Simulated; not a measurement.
# What PBE and PBE0 cost for AsS2

AsS2 has 3 atoms, and is taken here as neutral and with spin multiplicity 2. A run at the PBE0-D4/def2-TZVP level (122 basis functions) needed 2.2 s, on 4 threads of an Arm Neoverse V1. Every run below took under ten seconds.

Neighbour distances: As–S 2.12 Å, S–S 2.19 Å. Single points, run with an electronic-structure code. Settings: def2-TZVP (122 functions); unrestricted. Each one ran with 4 threads of an Arm Neoverse V1.

| Method | Energy (hartree) | Wall time | Notes |
| --- | --- | --- | --- |
| PBE-D4 | −3031.62424 | 1.2 s | no search from other starts; started from an earlier run |
| r²SCAN-D4 | −3032.22563 | 3.7 s | no search from other starts; started from an earlier run |
| PBE0-D4 | −3031.74372 | 2.2 s |  |

No ratio to PBE-D4 is drawn for r²SCAN-D4 or PBE0-D4, because of different settings or a start from an earlier run.

The PBE0-D4 run was launched with `dft run in.yaml --threads 4 --pin off --events-out ev --progress --plain --max-ram 3916MiB`.

Times are wall-clock times, each measured once on a shared host, where other jobs can slow it. The program was a development build of December 2026, and later builds may differ in speed. Unless noted, its times include a search for a lower state from other starts. The results hold for the settings shown, and need not be converged.
